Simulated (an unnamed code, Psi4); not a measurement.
# How long does CCSD(T) take for SnBr4?

SnBr4 has 5 atoms, and is taken here with a charge of +1 and with spin multiplicity 2. A run at the CCSD(T)/def2-TZVPP level (242 basis functions) took 57 s in the unnamed code, on one NVIDIA H100 GPU and 2 threads of an AMD EPYC 7R13 (Zen 3).

Neighbour distances: Sn–Br 2.45 Å. Single points, computed with the unnamed code. Settings: unrestricted; core potential.

| Method | Basis | Energy (hartree) | Correlation energy (hartree) | Wall time | Hardware | Notes |
| --- | --- | --- | --- | --- | --- | --- |
| PBE-D4 | def2-TZVPP (242 functions) | −10509.21880 | – | 73 s | 2 threads, AMD EPYC 7R13 (Zen 3) |  |
| r²SCAN-D4 | def2-TZVPP (242 functions) | −10510.77349 | – | 2.7 min | 2 threads, AMD EPYC 7R13 (Zen 3) |  |
| B3LYP-D4 | def2-TZVPP (242 functions) | −10510.93271 | – | 3.4 min | 2 threads, AMD EPYC 7R13 (Zen 3) |  |
| PBE0-D4 | def2-TZVPP (242 functions) | −10509.56097 | – | 3.3 min | 2 threads, AMD EPYC 7R13 (Zen 3) |  |
| B2PLYP | def2-TZVPP (242 functions) | −10508.98405 | – | 5.1 min | 2 threads, AMD EPYC 7R13 (Zen 3) | 40 frozen orbitals |
| MP2 | def2-QZVPP (438 functions) | −10505.89398 | −2.84718 | 68 s | 1 × NVIDIA H100 + 2 threads, AMD EPYC 7R13 (Zen 3) | 40 frozen orbitals |
| CCSD(T) | def2-TZVPP (242 functions) | −10504.27046 | −1.42466 | 57 s | 1 × NVIDIA H100 + 2 threads, AMD EPYC 7R13 (Zen 3) | 40 frozen orbitals |

No ratio to PBE-D4/def2-TZVPP is drawn for the higher levels, because of different hardware or settings or searches for a lower state.

Neighbour distances: Sn–Br 2.45 Å. Single points, computed with Psi4 1.11. Settings: def2-SVP (154 functions); unrestricted; core potential.

| Method | Energy (hartree) | Correlation energy (hartree) | Hardware | Notes |
| --- | --- | --- | --- | --- |
| M06-L | −10509.26618 | – | 1 thread, AMD EPYC 7R43 (Zen 3) | density fitting; also forces |
| HF | −10501.54919 | – | 1 thread, AMD EPYC 7R43 (Zen 3) | density fitting |
| ωB97X | −10509.59980 | – | 1 thread, AMD EPYC 7R43 (Zen 3) | density fitting; also forces |
| B2PLYP | −10507.59846 | – | 1 thread, AMD EPYC 7R32 (Zen 2) | 40 frozen orbitals; density fitting; density fitting for correlation |
| MP2 | −10502.55537 | −1.00618 | 1 thread, AMD EPYC 7R43 (Zen 3) | 40 frozen orbitals; fitted SCF |
| MP3 | −10502.55409 | −1.00491 | 1 thread, AMD EPYC 7R32 (Zen 2) | 40 frozen orbitals; density fitting; density fitting for correlation |

The CCSD(T)/def2-TZVPP run was launched with `dft run in.yaml --threads 2 --pin off --events-out ev --progress --plain --max-ram 22528MiB --backend cuda --devices 0, --max-vram 18GiB`.

Each time is the wall time of a single run on a shared host, where other jobs can slow it. Other jobs may have used the GPU too. The unnamed code was a development build of December 2026, and later builds may differ in speed. Unless noted, its times include a search for a lower state from other starts. The results hold for the settings shown, and need not be converged.
